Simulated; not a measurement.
# What LC-ωPBE and HSE06 cost for CH5FNSTa

CH5FNSTa has 10 atoms, and is taken here with a charge of −1 and with spin multiplicity 2. A run at the HSE06-D4/def2-TZVP level (200 basis functions) took 26 s, on 4 threads of an Arm Neoverse V1. Every run below took under a minute.

Neighbour distances include: Ta–S 2.16 Å, Ta–F 1.88 Å, Ta–N 1.95 Å, Ta–C 2.14 Å. Single points, run with an electronic-structure code. Settings: unrestricted; core potential. Each one ran with 4 threads of an Arm Neoverse V1.

| Method | Basis | Energy (hartree) | Wall time | Notes |
| --- | --- | --- | --- | --- |
| HSE06-D4 | def2-TZVP (200 functions) | −650.82705 | 26 s | also forces |
| LC-ωPBE | def2-mTZVP (130 functions) | −650.93974 | 5.5 s |  |

No cost ratio is given, since the runs differ in settings.

The HSE06-D4/def2-TZVP run was launched with `dft run in.yaml --threads 4 --pin off --events-out ev --progress --plain --max-ram 10444MiB`.

Times are wall-clock times, each measured once on a shared host, where other jobs can slow it. The times of the program are those of a development build of December 2026. Unless noted, its times include a search for a lower state from other starts. Results belong to these settings; their convergence is not shown here.
